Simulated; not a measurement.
C24H30: results and run times by method

C24H30 has 54 atoms, and is taken here as neutral and with spin multiplicity 3, which need not be its ground state. A run at the PBE0-D4/def2-TZVP level (924 basis functions) finished in 57 s, on one NVIDIA H100 GPU and 2 threads of an AMD EPYC 7R13 (Zen 3). Every run below took under a minute.

Neighbour distances: C–C 1.53 to 1.58 Å, C–H 1.11 Å. Single points, run with an electronic-structure code. Settings: def2-TZVP (924 functions); unrestricted; no search from other starts; density fitting. Each one ran with one NVIDIA H100 GPU and 2 threads of an AMD EPYC 7R13 (Zen 3).

Method   Energy (hartree)  Wall time  Notes
PBE-D4   −931.61868        40 s       started from an earlier run
PBE0-D4  −931.73684        57 s

No cost ratio is given, since the runs differ in settings. A busy host probably lengthened the runs of PBE-D4 and PBE0-D4.

The PBE0-D4 run was launched with:
    dft run in.yaml --threads 2 --pin off --events-out ev --progress --plain --max-ram 20480MiB --backend cuda --devices 0, --max-vram 18GiB

Times are wall-clock times, each measured once on a host shared with other jobs, which makes it rough. Other jobs may have used the GPU too. The program was a development build of December 2026, and later builds may differ in speed. Results belong to these settings; their convergence is not shown here.
